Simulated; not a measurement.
The cost of calculations on B6P5H18

B6P5H18 has 29 atoms, and is taken here with a charge of −1 and with spin multiplicity 1. A run at the PBE0-D4/def2-SVPD level (384 basis functions) needed 19 s, on 4 threads of an Intel Xeon 6975P-C (Granite Rapids), building on an earlier run. Every run below took under a minute.

Neighbour distances: B–P 1.95 to 1.99 Å, P–H 1.43 to 1.44 Å, B–H 1.23 Å. Single points, computed with an electronic-structure code. Settings: no search from other starts; started from an earlier run. Each run used 4 threads of an Intel Xeon 6975P-C (Granite Rapids).

Method     Basis                      Energy (hartree)  HOMO–LUMO gap (eV)  Wall time  Notes
PBE-D4     def2-SVPD (384 functions)  −1865.26337       4.25                8.5 s
r²SCAN-D4  def2-SVP (264 functions)   −1866.05100       5.09                9.5 s      also forces
PBE0-D4    def2-SVPD (384 functions)  −1865.48012       6.02                19 s

No ratio to PBE-D4/def2-SVPD is drawn for r²SCAN-D4/def2-SVP or PBE0-D4/def2-SVPD, because of different settings or a start from an earlier run.

The PBE0-D4/def2-SVPD run was launched with:
    dft run in.yaml --threads 4 --pin off --events-out ev --progress --plain --max-ram 6963MiB

Times are wall-clock times, each measured once on a host shared with other jobs, which makes it rough. The times of the program are those of a development build of December 2026. Results belong to these settings; their convergence is not shown here.
